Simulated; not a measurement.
# CH6AlBrO: results and run times by method

CH6AlBrO has 10 atoms, and is taken here as neutral and with spin multiplicity 1. A run at the CCSD(T)/def2-TZVPP level (236 basis functions) needed 51 s, on 8 threads of an Intel Xeon Platinum 8375C (Ice Lake). Every run below took under a minute.

Neighbour distances include: Al–Br 2.27 Å, Al–O 1.69 Å, Al–C 1.93 Å, O–H 0.96 Å. No bond of normal length joins CH4AlBrO and H2, which come within 2.48 Å. The geometry need not be a minimum. Single points, computed with an electronic-structure code. Each run used 8 threads of an Intel Xeon Platinum 8375C (Ice Lake).

| Method | Basis | Energy (hartree) | Correlation energy (hartree) | HOMO–LUMO gap (eV) | Wall time | Notes |
| --- | --- | --- | --- | --- | --- | --- |
| LDA | def2-TZVPP (236 functions) | −2928.13021 | – | – | 1.2 s |  |
| PBE-D4 | def2-TZVPP (236 functions) | −2933.03405 | – | – | 1.6 s |  |
| B97M-V | def2-TZVPP (236 functions) | −2933.15564 | – | – | 4.9 s |  |
| r²SCAN-D4 | def2-TZVPP (236 functions) | −2933.59815 | – | – | 2.8 s |  |
| HF | STO-3G (43 functions) | −2898.50557 | – | – | 0.15 s |  |
| B3LYP-D4 | def2-TZVPP (236 functions) | −2933.77064 | – | – | 1.2 s |  |
| PBE0-D4 | def2-TZVPP (236 functions) | −2933.15727 | – | 8.18 | 1.8 s |  |
| ωB97M-V | def2-TZVPP (236 functions) | −2933.48367 | – | – | 3.2 s |  |
| B2PLYP | def2-TZVPP (236 functions) | −2933.11153 | – | – | 2.8 s | 16 frozen orbitals |
| MP2 | def2-QZVPP (453 functions) | −2931.95812 | −1.16134 | – | 8.0 s | 16 frozen orbitals |
| RPA@PBE | def2-TZVPP (236 functions) | −2931.96985 | −1.28538 | – | 3.3 s | 16 frozen orbitals |
| CCSD(T) | def2-TZVPP (236 functions) | −2931.59805 | −0.86395 | – | 51 s | 16 frozen orbitals |

With matching settings and hardware, B2PLYP/def2-TZVPP took about 1.8 times as long as PBE-D4/def2-TZVPP, RPA@PBE/def2-TZVPP about 2.1 times and CCSD(T)/def2-TZVPP about 33 times. No ratio to PBE-D4/def2-TZVPP is drawn for MP2/def2-QZVPP, since the runs differ in settings.

The CCSD(T)/def2-TZVPP run was launched with `dft run in.yaml --threads 8 --pin off --events-out ev --progress --plain --max-ram 19148MiB`.

Times are wall-clock times, each measured once on a shared host, where other jobs can slow it. The times of the program are those of a development build of December 2026. Unless noted, its times include a search for a lower state from other starts. The results hold for the settings shown, and need not be converged.
